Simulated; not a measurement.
SiHO at 10 levels of theory: results, times and hardware

SiHO has 3 atoms, and is taken here as neutral and with spin multiplicity 6, which need not be its ground state. A run at the CCSD(T)/def2-QZVPP level (157 basis functions) needed 1.8 min, on 1 thread of an Arm Neoverse V1. Every run below took under five minutes.

Neighbour distances: Si–O 1.73 Å, Si–H 1.50 Å. Single points, run with an electronic-structure code. Settings: unrestricted.

Method    Basis                       Energy (hartree)  Correlation energy (hartree)  Wall time  Hardware                         Notes
PBE       cc-pVDZ (37 functions)      −364.64141        –                             1.2 s      1 thread, AMD EPYC 9R45 (Zen 5)
r²SCAN    cc-pVDZ (37 functions)      −364.81236        –                             1.4 s      1 thread, AMD EPYC 9R45 (Zen 5)
HF        cc-pVDZ (37 functions)      −364.03183        –                             0.24 s     1 thread, AMD EPYC 9R45 (Zen 5)
B3LYP     cc-pVDZ (37 functions)      −364.87920        –                             0.58 s     1 thread, AMD EPYC 9R45 (Zen 5)
PBE0      cc-pVDZ (37 functions)      −364.67024        –                             0.69 s     1 thread, AMD EPYC 9R45 (Zen 5)
ωB97M-V   cc-pVDZ (37 functions)      −364.80944        –                             2.4 s      1 thread, AMD EPYC 9R45 (Zen 5)
B2PLYP    cc-pVDZ (37 functions)      −364.67131        –                             0.87 s     1 thread, AMD EPYC 9R45 (Zen 5)  6 frozen orbitals
RPA@PBE   cc-pVDZ (37 functions)      −364.34630        −0.36569                      1.7 s      1 thread, AMD EPYC 9R45 (Zen 5)  6 frozen orbitals
CCSD(T)   cc-pVDZ (37 functions)      −364.22907        −0.19724                      1.5 s      1 thread, AMD EPYC 9R45 (Zen 5)  6 frozen orbitals
CCSD(T)   def2-QZVPP (157 functions)  −364.36903        −0.27664                      1.8 min    1 thread, Arm Neoverse V1        6 frozen orbitals
CCSDT(Q)  cc-pVDZ (37 functions)      −364.23034        −0.19851                      7.0 s      1 thread, AMD EPYC 9R45 (Zen 5)  6 frozen orbitals

No ratio to PBE/cc-pVDZ is drawn for the higher levels, because of different hardware or settings or searches for a lower state. CCSDT(Q)/cc-pVDZ lies 1.27 millihartree below CCSD(T)/cc-pVDZ.

The CCSD(T)/def2-QZVPP run was launched with:
    dft run in.yaml --threads 1 --pin off --events-out ev --progress --plain --max-ram 1843MiB

Each time is the wall time of a single run on a host shared with other jobs, which makes it rough. The program was a development build of December 2026, and later builds may differ in speed. Unless noted, its times include a search for a lower state from other starts. The results hold for the settings shown, and need not be converged.
